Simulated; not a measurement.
MgSi24: results and run times by method

The system is a supercell of composition MgSi24. A run at the HSE06 level (25 atoms, 1×1×1 shifted k mesh) finished in 5.7 s, on one NVIDIA H100 GPU and 4 threads of an AMD EPYC 7R13 (Zen 3). Every run below took under ten seconds.

Cell: 25 atoms, edges of 7.683, 7.683 and 11.525 Å, angles of 60°, 19.24 Å³ per atom. Single point with forces, populations and analysis of states, run with an electronic-structure code. Settings: plane waves to 420 eV with PAW; a 1×1×1 shifted k mesh; no spin polarisation; symmetry off. HSE06 took 5.7 s on one NVIDIA H100 GPU and 4 threads of an AMD EPYC 7R13 (Zen 3). Result: largest force 0.095 eV/Å.

At one k point in this cell, the results of HSE06 may be off.

Starting cell: 25 atoms, edges of 7.683, 7.683 and 11.525 Å, angles of 60°, 19.24 Å³ per atom. Its atoms' positions may differ from those above. Relaxation of the atoms, computed with an electronic-structure code. Further output: populations. Settings: plane waves to 420 eV with PAW; a 1×1×1 shifted k mesh; no spin polarisation; symmetry off. PBEsol took 5.0 s on one NVIDIA H100 GPU and 4 threads of an AMD EPYC 7R13 (Zen 3). Result: gap 0.74 eV.

The HSE06 run was launched with:
    dft run in.yaml --threads 4 --pin off --max-ram 42750MiB --runs-dir r --events-out ev --progress --plain --backend cuda --devices 0, --max-vram 37GiB

Each time is the wall time of a single run on a shared host, where other jobs can slow it. Other jobs may have used the GPU too. The times of the program are those of a development build of December 2026. Gaps lie between the cell's highest filled and lowest empty level on the k mesh. The 1×1×1 mesh is coarse, and a denser one would cost more. Results belong to these settings; their convergence is not shown here.
